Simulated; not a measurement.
# Timings for C5H8S2: r²SCAN, CCSD(T) and more

C5H8S2 (SMILES CC1=CCCSS1) has 15 atoms, and is taken here as neutral and with spin multiplicity 1. A run at the CCSD(T)/def2-SVP level (146 basis functions) took 27 s, on 4 threads of an Arm Neoverse V2. Every run below took under a minute.

Neighbour distances: S–S 2.10 Å, C–S 1.79 to 1.83 Å, C–C 1.34 to 1.53 Å, C–H 1.10 to 1.11 Å. Single points, computed with an electronic-structure code. Each one ran with 4 threads of an Arm Neoverse V2.

| Method | Basis | Energy (hartree) | Correlation energy (hartree) | Wall time | Notes |
| --- | --- | --- | --- | --- | --- |
| MP2 | def2-TZVPP (351 functions) | −990.31746 | −1.18206 | 11 s | 15 frozen orbitals |
| CCSD(T) | def2-SVP (146 functions) | −989.69943 | −1.05705 | 27 s | 15 frozen orbitals |

No cost ratio is given, since the runs differ in settings.

Another geometry was used too. Neighbour distances: S–S 2.04 Å, C–S 1.78 to 1.83 Å, C–C 1.33 to 1.52 Å, C–H 1.08 to 1.10 Å. Single point, run with an electronic-structure code. Settings: def2-SVP (146 functions); no search from other starts. r²SCAN-D4 took 2.3 s on 4 threads of an Arm Neoverse V2. Result: energy −991.15658 hartree.

The CCSD(T)/def2-SVP run was launched with `dft run input.yaml --threads 4 --pin off --max-ram 7830MiB --events-out events.jsonl --progress --plain --runs-dir runs`.

Each time is the wall time of a single run on a host shared with other jobs, which makes it rough. The times of the program are those of a development build of December 2026. Unless noted, its times include a search for a lower state from other starts. Results belong to these settings; their convergence is not shown here.
